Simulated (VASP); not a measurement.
# How long does HSE06 take for ThS?

The system is a crystal of composition ThS. A run at the HSE06 level (2 atoms, 6×6×6 k mesh) took 18 min in VASP, with 1 MPI rank on an Intel Xeon.

Cell: 2 atoms, space group Pm-3m, edges of 3.535 Å, angles of 90°, 22.09 Å³ per atom. Single points, computed with VASP 6.6.1. Settings: no spin polarisation.

| Method | Basis | k mesh | Gap (eV) | Pressure (GPa) | Wall time | Hardware | Notes |
| --- | --- | --- | --- | --- | --- | --- | --- |
| PBE | PAW (S, Th), 520 eV | 10×10×10 | none | 0.1 | 59 s | 1 MPI rank, AMD EPYC 9R14 (Zen 4) |  |
| r²SCAN | PAW (S, Th), 800 eV | 10×10×10 | none | 1.2 | 2.6 min | 1 MPI rank, Intel Xeon |  |
| HSE06 | PAW (S, Th), 400 eV | 6×6×6 | none | −1.3 | 18 min | 1 MPI rank, Intel Xeon | also fields on a grid |

No ratio to PBE is drawn for r²SCAN or HSE06, since the runs differ in hardware and settings. The times of r²SCAN and HSE06 include a first step with PBE, which took 37 s and 6.6 s.

Each step of the HSE06 run was launched with `mpirun -np 1 vasp_std > vasp.out`.

Each time is the wall time of a single run on a host shared with other jobs, which makes it rough. The results hold for the settings shown, and need not be converged.
